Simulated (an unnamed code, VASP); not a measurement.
What PBE and r²SCAN cost for MgSb

The system is a crystal of composition MgSb. A run at the r²SCAN level (2 atoms, 14×14×12 k mesh) finished in 3.4 min in VASP, with 1 MPI rank on an Intel Xeon Platinum 8488C (Sapphire Rapids).

Cell: 2 atoms, space group P4/mmm, edges of 3.432, 3.432 and 4.173 Å, angles of 90°, 24.57 Å³ per atom. Single points with forces and stress, computed with VASP 6.6.1. Settings: no spin polarisation.

Method  Basis                 k mesh    Gap (eV)  Pressure (GPa)  Wall time  Hardware                                                 Notes
LDA     PAW (Mg, Sb), 600 eV  6×6×4     none      −3.2            6.7 s      1 MPI rank, Intel Xeon Platinum 8488C (Sapphire Rapids)  also fields on a grid
PBE     PAW (Mg, Sb), 520 eV  16×16×12  none      −0.3            64 s       1 MPI rank, Intel Xeon Platinum 8559C (Emerald Rapids)
r²SCAN  PAW (Mg, Sb), 520 eV  14×14×12  none      −1.3            3.4 min    1 MPI rank, Intel Xeon Platinum 8488C (Sapphire Rapids)

No ratio to PBE is drawn for r²SCAN, since the runs differ in hardware and settings. The time of r²SCAN includes a first step with PBE, which took 45 s.

Starting cell: 4 atoms, space group P4/mmm, edges of 4.720, 4.720 and 4.526 Å, angles of 90°, 25.21 Å³ per atom. Relaxation of cell and atoms, computed with the unnamed code. Further output: DOS, Bader charges, populations and fields on a grid. Settings: plane waves to 500 eV with PAW; a 7×7×8 k mesh; no spin polarisation; started from an earlier run; r²SCAN on 2 threads of an Arm Neoverse V2. Result: relaxed volume 23.99 Å³/atom, no gap.

Each step of the r²SCAN (VASP) run was launched with:
    mpirun -np 1 vasp_std > vasp.out

Times are wall-clock times, each measured once on a shared host, where other jobs can slow it. Results belong to these settings; their convergence is not shown here.
